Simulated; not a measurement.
# What PBEsol and r²SCAN cost for Li16S7O

The system is a periodic cell of composition Li16S7O. A run at the r²SCAN level (96 atoms, 1×1×1 shifted k mesh) took 36 s, on one NVIDIA H100 GPU and 2 threads of an AMD EPYC 7R13 (Zen 3). Every run below took under a minute.

Cell: 96 atoms, edges of 11.096 Å, angles of 90°, 14.23 Å³ per atom. Single point with forces, populations, fields on a grid and analysis of states, run with an electronic-structure code. Settings: plane waves to 500 eV with PAW; a 1×1×1 shifted k mesh; no spin polarisation; symmetry off. r²SCAN took 36 s on one NVIDIA H100 GPU and 2 threads of an AMD EPYC 7R13 (Zen 3). Result: gap 4.34 eV, largest force 0.057 eV/Å.

Starting cell: 96 atoms, edges of 11.055 Å, angles of 90°, 14.08 Å³ per atom. Relaxation of the atoms and part of the cell, run with an electronic-structure code. Further output: populations. Settings: plane waves to 420 eV with PAW; a 1×1×1 shifted k mesh; no spin polarisation; symmetry off. PBEsol took 54 s on one NVIDIA H100 GPU and 2 threads of an AMD EPYC 7R13 (Zen 3). Result: relaxed volume 14.23 Å³/atom, gap 3.70 eV.

The r²SCAN run was launched with `dft run in.yaml --threads 2 --pin off --max-ram 30400MiB --runs-dir r --events-out ev --progress --plain --backend cuda --devices 0, --max-vram 18GiB`.

Times are wall-clock times, each measured once on a host shared with other jobs, which makes it rough. Other jobs may have used the GPU too. The program was a development build of December 2026, and later builds may differ in speed. Gaps are read on the k mesh, which can miss the band edges. The results hold for the settings shown, and need not be converged.
